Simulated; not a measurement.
# Ga13Al3As16 at 2 levels of theory: results, times and hardware

The system is a periodic cell of composition Ga13Al3As16. A run at the r²SCAN level (64 atoms, 1×1×1 shifted k mesh) needed 9.0 s, on one NVIDIA H100 GPU and 4 threads of an AMD EPYC 7R13 (Zen 3). Every run below took under ten seconds.

Cell: 64 atoms, space group P1, edges of 11.325 Å, angles of 90°, 22.70 Å³ per atom. Single point with forces, populations and analysis of states, computed with an electronic-structure code. Settings: plane waves to 500 eV with PAW; a 1×1×1 shifted k mesh; no spin polarisation; symmetry off. r²SCAN took 9.0 s on one NVIDIA H100 GPU and 4 threads of an AMD EPYC 7R13 (Zen 3). Result: gap 1.90 eV, largest force 0.048 eV/Å.

Starting cell: 64 atoms, space group P1, edges of 11.325 Å, angles of 90°, 22.70 Å³ per atom. Its atoms' positions may differ from those above. Relaxation of the atoms and part of the cell, run with an electronic-structure code. Further output: populations and fields on a grid. Settings: plane waves to 420 eV with PAW; a 1×1×1 shifted k mesh; no spin polarisation; symmetry off. PBEsol took 8.7 s on one NVIDIA H100 GPU and 4 threads of an AMD EPYC 7R13 (Zen 3). Result: relaxed volume 22.70 Å³/atom, gap 1.42 eV.

The r²SCAN run was launched with `dft run in.yaml --threads 4 --pin off --max-ram 42750MiB --runs-dir r --events-out ev --progress --plain --backend cuda --devices 0, --max-vram 37GiB`.

Each time is the wall time of a single run on a shared host, where other jobs can slow it. Other jobs may have used the GPU too. The times of the program are those of a development build of December 2026. Gaps are read on the k mesh, which can miss the band edges. Results belong to these settings; their convergence is not shown here.
